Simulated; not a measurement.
# Timings for C7H5Br: HF and r²SCAN

C7H5Br (SMILES C#CC1=CC(Br)C=C1) has 13 atoms, and is taken here as neutral and with spin multiplicity 1. A run at the r²SCAN-D4/def2-SVP level (155 basis functions) took 3.6 s, on 2 threads of an Arm Neoverse V2. Every run below took under ten seconds.

Neighbour distances: C–Br 1.98 Å, C–C 1.20 to 1.49 Å, C–H 1.05 to 1.09 Å. Single points, computed with an electronic-structure code. Each one ran with 2 threads of an Arm Neoverse V2.

| Method | Basis | Energy (hartree) | HOMO–LUMO gap (eV) | Wall time | Notes |
| --- | --- | --- | --- | --- | --- |
| r²SCAN-D4 | def2-SVP (155 functions) | −2843.12234 | 2.99 | 3.6 s | no search from other starts |
| HF | STO-3G (58 functions) | −2809.27060 | – | 0.36 s |  |

No cost ratio is given, since the runs differ in settings.

The r²SCAN-D4/def2-SVP run was launched with `dft run input.yaml --threads 2 --pin off --max-ram 5220MiB --events-out events.jsonl --progress --plain --runs-dir runs`.

Each time is the wall time of a single run on a shared host, where other jobs can slow it. The program was a development build of December 2026, and later builds may differ in speed. Unless noted, its times include a search for a lower state from other starts. The results hold for the settings shown, and need not be converged.
